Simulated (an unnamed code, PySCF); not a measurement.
# C5H5FO2: results and run times by method

C5H5FO2 (SMILES O=COC1=CCC1F) has 13 atoms, and is taken here as neutral and with spin multiplicity 1. An NMR calculation at the PBE0/pcSseg-1 level (161 basis functions) finished in PySCF, on 1 thread of an Arm Neoverse N1.

Neighbour distances: C–F 1.37 Å, C–O 1.19 to 1.37 Å, C–C 1.33 to 1.55 Å, C–H 1.07 to 1.10 Å. Single points, run with the unnamed code. Each run used 4 threads of an Intel Xeon Platinum 8259CL (Cascade Lake).

| Method | Basis | Energy (hartree) | Wall time | Notes |
| --- | --- | --- | --- | --- |
| r²SCAN-D4 | def2-SVP (137 functions) | −443.20669 | 1.8 s | no search from other starts |
| HF | STO-3G (45 functions) | −435.57628 | 0.28 s |  |

No ratio is drawn from the two times, since the runs differ in settings.

Neighbour distances: C–F 1.37 Å, C–O 1.19 to 1.37 Å, C–C 1.33 to 1.55 Å, C–H 1.07 to 1.10 Å. NMR calculation with field gradients, computed with PySCF 2.14.0 (with in-house routines). Settings: pcSseg-1 (161 functions); density fitting; PBE0. Result: mean C shielding 72.3 ppm, mean H shielding 26.62 ppm, HOMO–LUMO gap 6.79 eV.

The r²SCAN-D4/def2-SVP run was launched with `dft run input.yaml --threads 4 --pin off --max-ram 7830MiB --events-out events.jsonl --progress --plain --runs-dir runs`.

Each time is the wall time of a single run on a shared host, where other jobs can slow it. The times of the unnamed code are those of a development build of December 2026. Unless noted, its times include a search for a lower state from other starts. Results belong to these settings; their convergence is not shown here.
